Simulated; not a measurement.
# GeSiH3OCl3: results and run times by method

GeSiH3OCl3 (SMILES [Cl][GeH2][O][SiH](Cl)Cl) has 9 atoms, and is taken here as neutral and with spin multiplicity 1. A run at the CCSD(T)/def2-SVP level (133 basis functions) needed 31 s, on 2 threads of an Arm Neoverse V2.

Neighbour distances include: Ge–Cl 2.15 Å, Ge–O 1.78 Å, Si–Cl 2.05 to 2.06 Å, Si–O 1.64 Å. Single points, computed with an electronic-structure code. Each run used 2 threads of an Arm Neoverse V2.
- MP2 (def2-TZVPP, 289 functions; 30 frozen orbitals): 14 s; energy −3820.90065 hartree, correlation energy −1.16554 hartree
- CCSD(T) (def2-SVP, 133 functions; 30 frozen orbitals): 31 s; energy −3819.75217 hartree, correlation energy −0.96500 hartree

No cost ratio is given, since the runs differ in settings.

Another geometry was used too. Neighbour distances include: Ge–Cl 2.07 Å, Ge–O 1.75 Å, Si–Cl 2.00 Å, Si–O 1.61 Å. Single point, run with an electronic-structure code. Settings: def2-SVP (133 functions); no search from other starts. r²SCAN-D4 took 3.6 s on 2 threads of an Arm Neoverse V2. Result: energy −3823.33769 hartree, HOMO–LUMO gap 7.42 eV.

The CCSD(T)/def2-SVP run was launched with `dft run input.yaml --threads 2 --pin off --max-ram 6090MiB --events-out events.jsonl --progress --plain --runs-dir runs`.

Times are wall-clock times, each measured once on a shared host, where other jobs can slow it. The program was a development build of December 2026, and later builds may differ in speed. Unless noted, its times include a search for a lower state from other starts. Results belong to these settings; their convergence is not shown here.
